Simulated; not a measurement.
# How long does ωB97M-V take for C2H6AlBO?

C2H6AlBO (SMILES O=CC[BH][AlH2]) has 11 atoms, and is taken here as neutral and with spin multiplicity 3, which need not be its ground state. A run at the ωB97M-V/cc-pVTZ level (238 basis functions) took 2.9 min, on 4 threads of an Arm Neoverse V2. Every run below took under five minutes.

Neighbour distances include: Al–B 2.13 Å, C–O 1.20 Å, C–C 1.49 Å, B–C 1.56 Å. Single point with forces, computed with an electronic-structure code. Settings: cc-pVTZ (238 functions); restricted open-shell. ωB97M-V took 2.9 min on 4 threads of an Arm Neoverse V2. Result: energy −422.11298 hartree, dipole 3.23 D.

Another geometry was used too. Neighbour distances include: Al–B 2.09 Å, C–O 1.17 Å, C–C 1.54 Å, B–C 1.61 Å. The geometry need not be a minimum. Single point, run with an electronic-structure code. Settings: def2-SVP (104 functions); unrestricted. HSE06-D4 took 7.0 s on 4 threads of an Arm Neoverse V2. Result: energy −421.59292 hartree.

The ωB97M-V/cc-pVTZ run was launched with `dft run in.yaml --threads 4 --pin off --events-out ev --progress --plain --max-ram 10444MiB`.

Times are wall-clock times, each measured once on a shared host, where other jobs can slow it. The program was a development build of December 2026, and later builds may differ in speed. Unless noted, its times include a search for a lower state from other starts. The results hold for the settings shown, and need not be converged.
